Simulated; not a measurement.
# The cost of calculations on C2H6AlB

C2H6AlB has 10 atoms, and is taken here as neutral and with spin multiplicity 1. A run at the CCSD(T)/def2-TZVPP level (219 basis functions) needed 75 s, on 2 threads of an Arm Neoverse V1. Every run below took under five minutes.

Neighbour distances include: Al–C 2.22 Å, Al–B 2.16 Å, B–C 1.43 Å, Al–H 1.58 Å. Single points, computed with an electronic-structure code. Settings: def2-TZVPP (219 functions). Each one ran with 2 threads of an Arm Neoverse V1.
- PBE-D4: 3.0 s; energy −346.81179 hartree
- r²SCAN-D4: 6.0 s; energy −347.00877 hartree
- B3LYP-D4: 3.3 s; energy −347.14586 hartree
- PBE0-D4: 3.5 s; energy −346.85342 hartree, HOMO–LUMO gap 6.26 eV
- ωB97M-V: 13 s; energy −347.02277 hartree
- CCSD(T) (8 frozen orbitals): 75 s; energy −346.41169 hartree, correlation energy −0.58863 hartree

On like hardware and at like settings, r²SCAN-D4 took about 2.0 times as long as PBE-D4, ωB97M-V about 4.2 times and CCSD(T) about 25 times.

The CCSD(T) run was launched with `dft run in.yaml --threads 2 --pin off --events-out ev --progress --plain --max-ram 4352MiB`.

Times are wall-clock times, each measured once on a shared host, where other jobs can slow it. The program was a development build of December 2026, and later builds may differ in speed. Unless noted, its times include a search for a lower state from other starts. The results hold for the settings shown, and need not be converged.
